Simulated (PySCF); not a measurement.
What ωB97X-D and PBE0 cost for C9H16O4

C9H16O4 (SMILES CC(=O)OC(C)CC(C)OC(C)=O) has 29 atoms, and is taken here as neutral and with spin multiplicity 1. A run at the PBE0/6-31G* level (214 basis functions) needed 23 s in PySCF, on 1 thread of an Arm Neoverse V2. Every run below took under five minutes.

Neighbour distances: C–O 1.20 to 1.45 Å, C–C 1.51 to 1.54 Å, C–H 1.09 to 1.10 Å. NMR calculation, run with PySCF 2.14.0 (with in-house routines). Settings: 6-31G* (214 functions); density fitting. ωB97X-D took 63 s on 1 thread of an Arm Neoverse V2. Result: mean C shielding 131.0 ppm, mean H shielding 30.34 ppm, HOMO–LUMO gap 12.09 eV.

The geometry is the same as above. Single point, computed with PySCF 2.14.0 (with in-house routines). Settings: 6-31G* (214 functions); density fitting. PBE0 took 23 s on 1 thread of an Arm Neoverse V2. Result: energy −652.78213 hartree, HOMO–LUMO gap 8.26 eV, dipole 1.65 D.

Times are wall-clock times, each measured once on a shared host, where other jobs can slow it. The results hold for the settings shown, and need not be converged.
